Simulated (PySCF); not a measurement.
# The cost of calculations on C7H12Ge

C7H12Ge (SMILES C1=C[CH2][GeH]([CH]2CC2)[CH2]1) has 20 atoms, and is taken here as neutral and with spin multiplicity 1. An NMR calculation at the PBE0/pcSseg-1 level (220 basis functions) took 90 s in PySCF, on 1 thread of an Intel Xeon at 2.7 GHz. Every run below took under five minutes.

Neighbour distances: Ge–C 1.94 to 1.97 Å, C–C 1.34 to 1.51 Å, Ge–H 1.55 Å, C–H 1.09 to 1.10 Å. NMR calculations, run with PySCF 2.14.0 (with in-house routines). Settings: pcSseg-1 (220 functions); density fitting. Each one ran with 1 thread of an Intel Xeon at 2.7 GHz.
- KT2: 88 s; mean C shielding 139.2 ppm, mean H shielding 29.11 ppm, HOMO–LUMO gap 5.46 eV
- PBE0 (also field gradients): 90 s; mean C shielding 138.4 ppm, mean H shielding 29.24 ppm, HOMO–LUMO gap 7.59 eV

No ratio is drawn from the two times, since the runs differ in settings.

Times are wall-clock times, each measured once on a host shared with other jobs, which makes it rough. The results hold for the settings shown, and need not be converged.
